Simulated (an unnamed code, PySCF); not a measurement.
# GaCl2 at 15 levels of theory: results, times and hardware

GaCl2 has 3 atoms, and is taken here as neutral and with spin multiplicity 2. A run at the CCSDT(Q)/cc-pVDZ level (63 basis functions) needed 41 s in the unnamed code, on 1 thread of an Arm Neoverse V2.

Neighbour distances: Ga–Cl 2.16 Å. Single points, run with the unnamed code. Settings: cc-pVDZ (63 functions). Hardware for each run: 1 thread of an Arm Neoverse V2.

| Method | Energy (hartree) | Correlation energy (hartree) | Wall time | Notes |
| --- | --- | --- | --- | --- |
| PBE | −2844.64084 | – | 2.4 s | unrestricted |
| B97M-V | −2844.70163 | – | 9.5 s | unrestricted |
| r²SCAN | −2845.23899 | – | 6.0 s | unrestricted |
| HF | −2842.32328 | – | 1.1 s | unrestricted |
| B3LYP | −2845.38701 | – | 3.0 s | unrestricted |
| PBE0 | −2844.75663 | – | 3.5 s | unrestricted |
| ωB97M-V | −2845.16487 | – | 15 s | unrestricted |
| B2PLYP | −2844.60366 | – | 4.4 s | 24 frozen orbitals; unrestricted |
| MP2 | −2842.62974 | −0.30826 | 1.9 s | 24 frozen orbitals; restricted open-shell |
| RPA@PBE | −2842.79190 | −0.50911 | 3.0 s | 24 frozen orbitals; unrestricted |
| CCSD(T) | −2842.66474 | −0.34145 | 2.4 s | 24 frozen orbitals; unrestricted |
| CCSDT(Q) | −2842.66637 | −0.34307 | 41 s | 24 frozen orbitals; unrestricted |

No ratio to PBE is drawn for the higher levels, because of different settings or searches for a lower state. CCSDT(Q) lies 1.63 millihartree below CCSD(T).

Another geometry was used too. Neighbour distances: Ga–Cl 2.17 Å. Single points, computed with PySCF 2.14.0 (with in-house routines). Settings: def2-TZVP (122 functions); unrestricted; density fitting. Each one ran with 1 thread of an AMD EPYC 7B13 (Zen 3).

| Method | Energy (hartree) | Dipole (D) |
| --- | --- | --- |
| PBE-D3(BJ) | −2844.70065 | 1.61 |
| r²SCAN-D3(BJ) | −2845.29532 | 1.75 |
| HF | −2842.37478 | 2.17 |
| HSE06 | −2844.84269 | 1.82 |

The CCSDT(Q)/cc-pVDZ run was launched with `dft run in.yaml --threads 1 --pin off --events-out ev --progress --plain --max-ram 2393MiB`.

Times are wall-clock times, each measured once on a host shared with other jobs, which makes it rough. The times of the unnamed code are those of a development build of December 2026. Unless noted, its times include a search for a lower state from other starts. The results hold for the settings shown, and need not be converged.
